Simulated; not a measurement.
# Li10 at 11 levels of theory: results, times and hardware

Li10 has 10 atoms, and is taken here with a charge of +1 and with spin multiplicity 2. A run at the CCSD(T)/def2-TZVP level (140 basis functions) took 35 s, on 4 threads of an Intel Xeon Platinum 8488C (Sapphire Rapids), building on an earlier run. Every run below took under a minute.

Neighbour distances: Li–Li 2.72 to 3.16 Å. Single points, computed with an electronic-structure code. Settings: unrestricted; no search from other starts. Hardware for each run: 4 threads of an Intel Xeon Platinum 8488C (Sapphire Rapids).

| Method | Basis | Energy (hartree) | Correlation energy (hartree) | Wall time | Notes |
| --- | --- | --- | --- | --- | --- |
| LDA | def2-TZVP (140 functions) | −73.69115 | – | 0.95 s | started from an earlier run |
| PBE | def2-TZVP (140 functions) | −74.83211 | – | 1.9 s | started from an earlier run |
| B97M-V | def2-TZVP (140 functions) | −75.30410 | – | 16 s | started from an earlier run |
| r²SCAN | def2-TZVP (140 functions) | −75.00084 | – | 7.0 s | started from an earlier run; also forces |
| HF | 6-31G (90 functions) | −74.33222 | – | 1.4 s |  |
| BHLYP | def2-TZVP (140 functions) | −75.00498 | – | 4.3 s | started from an earlier run |
| PBE0 | def2-TZVP (140 functions) | −74.87270 | – | 3.0 s | started from an earlier run |
| ωB97X-V | def2-TZVP (140 functions) | −74.98550 | – | 17 s | started from an earlier run |
| PBE-QIDH | def2-TZVP (140 functions) | −74.88294 | – | 3.5 s | no frozen orbitals; started from an earlier run |
| RPA@PBE | def2-TZVP (140 functions) | −75.22155 | −0.90815 | 3.0 s | no frozen orbitals; started from an earlier run |
| CCSD(T) | def2-TZVP (140 functions) | −74.84134 | −0.49362 | 35 s | no frozen orbitals; started from an earlier run |

No ratio to PBE/def2-TZVP is drawn for the higher levels, because of different settings or a start from an earlier run. ⟨S²⟩ of the unrestricted determinant reaches 1.53, against 0.75 for a pure spin state. The T1 diagnostic reaches 0.053, so coupled cluster is less dependable here than usual.

The CCSD(T)/def2-TZVP run was launched with `dft run in.yaml --threads 4 --pin off --events-out ev --progress --plain --max-ram 3916MiB`.

Times are wall-clock times, each measured once on a shared host, where other jobs can slow it. The program was a development build of December 2026, and later builds may differ in speed. The results hold for the settings shown, and need not be converged.
